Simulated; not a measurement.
# The cost of calculations on C2H2F2Si

C2H2F2Si (SMILES C=C=[Si](F)F) has 7 atoms, and is taken here as neutral and with spin multiplicity 1. A run at the CCSD(T)/def2-SVP level (84 basis functions) took 7.8 s, on 1 thread of an Arm Neoverse V1. Every run below took under ten seconds.

Neighbour distances: Si–F 1.61 Å, Si–C 1.71 Å, C–C 1.32 Å, C–H 1.10 Å. Single points, computed with an electronic-structure code. Hardware for each run: 1 thread of an Arm Neoverse V1.
- MP2 (def2-TZVPP, 194 functions; 9 frozen orbitals): 6.9 s; energy −565.77304 hartree, correlation energy −0.92234 hartree
- CCSD(T) (def2-SVP, 84 functions; 9 frozen orbitals): 7.8 s; energy −565.15993 hartree, correlation energy −0.76929 hartree

No ratio is drawn from the two times, since the runs differ in settings.

Another geometry was used too. Neighbour distances: Si–F 1.59 Å, Si–C 1.75 Å, C–C 1.32 Å, C–H 1.08 Å. Single point, computed with an electronic-structure code. Settings: def2-SVP (84 functions); no search from other starts. r²SCAN-D4 took 2.4 s on 1 thread of an Arm Neoverse V1. Result: energy −566.12923 hartree.

The CCSD(T)/def2-SVP run was launched with `dft run input.yaml --threads 1 --pin off --max-ram 2610MiB --events-out events.jsonl --progress --plain --runs-dir runs`.

Times are wall-clock times, each measured once on a shared host, where other jobs can slow it. The times of the program are those of a development build of December 2026. Unless noted, its times include a search for a lower state from other starts. Results belong to these settings; their convergence is not shown here.
